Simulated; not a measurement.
# Zr6Ga2O15: results and run times by method

The system is a periodic cell of composition Zr6Ga2O15. A relaxation of cell and atoms at the r²SCAN level (23 atoms, 2×4×4 k mesh) took 7.0 min, on 8 threads of an Intel Xeon at 2.5 GHz (Skylake/Cascade Lake). Every run below took under ten minutes.

Starting cell: 23 atoms, space group P2, edges of 10.124, 5.062 and 5.203 Å, angles of 90°, 11.59 Å³ per atom. Relaxations of cell and atoms, computed with an electronic-structure code. Settings: a 2×4×4 k mesh; no spin polarisation.
- PBE (plane waves to 420 eV with PAW (an earlier set)): 70 s on 8 threads of an Intel Xeon 6975P-C (Granite Rapids); relaxed volume 11.88 Å³/atom, gap 3.67 eV
- PBEsol (plane waves to 420 eV with PAW (an earlier set)): 78 s on 8 threads of an Intel Xeon 6975P-C (Granite Rapids); relaxed volume 11.43 Å³/atom, gap 3.74 eV
- r²SCAN (plane waves to 500 eV with PAW (an earlier set)): 7.0 min on 8 threads of an Intel Xeon at 2.5 GHz (Skylake/Cascade Lake); relaxed volume 11.59 Å³/atom, gap 4.30 eV

No ratio to PBE is drawn for r²SCAN, since the runs differ in hardware and settings.

The r²SCAN run was launched with `dft run input.yaml --threads 8 --pin off --max-ram 24576MiB --backend cpu --events-out ev --progress --plain --runs-dir out`.

Times are wall-clock times, each measured once on a shared host, where other jobs can slow it. The times of the program are those of a development build of December 2026. Gaps are read on the k mesh, which can miss the band edges. The results hold for the settings shown, and need not be converged.
